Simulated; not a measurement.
MgZn3O4 at 2 levels of theory: results, times and hardware

The system is a periodic cell of composition MgZn3O4. A run at the HSE06 level (64 atoms, 1×1×1 shifted k mesh) finished in 4.9 min, on 7 threads of an Arm Neoverse V2. Every run below took under ten minutes.

Cell: 64 atoms, space group P1, edges of 8.506 Å, angles of 90°, 9.62 Å³ per atom. Single point with forces, populations and analysis of states, run with an electronic-structure code. Settings: plane waves to 420 eV with PAW; a 1×1×1 shifted k mesh; no spin polarisation; symmetry off. HSE06 took 4.9 min on 7 threads of an Arm Neoverse V2. Result: gap 4.60 eV, largest force 0.076 eV/Å.

Starting cell: 64 atoms, space group P1, edges of 8.505 Å, angles of 90°, 9.61 Å³ per atom. Relaxation of the atoms and part of the cell, computed with an electronic-structure code. Further output: populations. Settings: plane waves to 420 eV with PAW; a 1×1×1 shifted k mesh; no spin polarisation; symmetry off. PBEsol took 46 s on 7 threads of an Arm Neoverse V2. Result: relaxed volume 9.62 Å³/atom, gap 2.76 eV.

The HSE06 run was launched with:
    dft run in.yaml --threads 7 --pin off --max-ram 13300MiB --runs-dir r --events-out ev --progress --plain

Each time is the wall time of a single run on a shared host, where other jobs can slow it. The times of the program are those of a development build of December 2026. Gaps are read on the k mesh, which can miss the band edges. The 1×1×1 mesh is coarse, and a denser one would cost more. Results belong to these settings; their convergence is not shown here.
